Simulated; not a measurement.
The cost of calculations on C9H12O

C9H12O (SMILES CC(C)c1ccc(O)cc1) has 22 atoms, and is taken here as neutral and with spin multiplicity 1. A run at the MP2/cc-pVTZ level (458 basis functions) took 39 s, on 4 threads of an Arm Neoverse V1. Every run below took under a minute.

Neighbour distances: C–O 1.37 Å, C–C 1.38 to 1.53 Å, O–H 0.96 Å, C–H 1.08 to 1.09 Å. Single points, run with an electronic-structure code. Each one ran with 4 threads of an Arm Neoverse V1.

Method     Basis                    Energy (hartree)  Dipole (D)  Wall time  Notes
PBE-D4     def2-TZVPP               −425.04601        1.29        10 s       also forces
r²SCAN-D4  def2-TZVPP               −425.33530        1.31        19 s       also forces
B3LYP-D4   def2-TZVPP               −425.62004        1.35        20 s       also forces
PBE0-D4    def2-TZVPP               −425.08843        1.34        22 s       also forces
ωB97M-V    def2-TZVPP               −425.39194        1.36        53 s       also forces
B2PLYP     def2-TZVPP               −425.20509        –           43 s
MP2        cc-pVTZ (458 functions)  −424.52762        –           39 s

With matching settings and hardware, r²SCAN-D4/def2-TZVPP took about 1.8 times as long as PBE-D4/def2-TZVPP, and ωB97M-V/def2-TZVPP about 5.0 times. No ratio to PBE-D4/def2-TZVPP is drawn for B2PLYP/def2-TZVPP or MP2/cc-pVTZ, since the runs differ in settings.

The MP2/cc-pVTZ run was launched with:
    dft run input.yaml --threads 4 --pin off --max-ram 11264MiB --backend cpu --events-out ev --progress --plain --runs-dir out

Each time is the wall time of a single run on a host shared with other jobs, which makes it rough. The program was a development build of December 2026, and later builds may differ in speed. Unless noted, its times include a search for a lower state from other starts. Results belong to these settings; their convergence is not shown here.
